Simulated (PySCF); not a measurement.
# What PBE and B3LYP cost for C8H10BrFN2O3

C8H10BrFN2O3 (SMILES O=c1[nH]c(=O)n(CCOCCBr)cc1F) has 25 atoms, and is taken here as neutral and with spin multiplicity 1. An NMR calculation at the B3LYP/pcSseg-1 level (329 basis functions) took 3.6 min in PySCF, on 1 thread of an Intel Xeon Platinum 8375C (Ice Lake).

Neighbour distances include: C–Br 1.95 Å, C–F 1.34 Å, C–O 1.20 to 1.41 Å, C–N 1.36 to 1.45 Å. NMR calculations, run with PySCF 2.14.0 (with in-house routines). Settings: pcSseg-1 (329 functions); density fitting. Each run used 1 thread of an Intel Xeon Platinum 8375C (Ice Lake).

| Method | Mean C shielding (ppm) | Mean H shielding (ppm) | HOMO–LUMO gap (eV) | Wall time |
| --- | --- | --- | --- | --- |
| PBE | 78.7 | 27.16 | 3.69 | 5.1 min |
| B3LYP | 76.1 | 27.40 | 5.29 | 3.6 min |
| PBE0 | 82.5 | 27.27 | 5.70 | 4.2 min |

No ratio to PBE is drawn for B3LYP or PBE0, because of possibly different loads on the hosts. A busy host probably lengthened the run of PBE0.

Each time is the wall time of a single run on a host shared with other jobs, which makes it rough. Results belong to these settings; their convergence is not shown here.
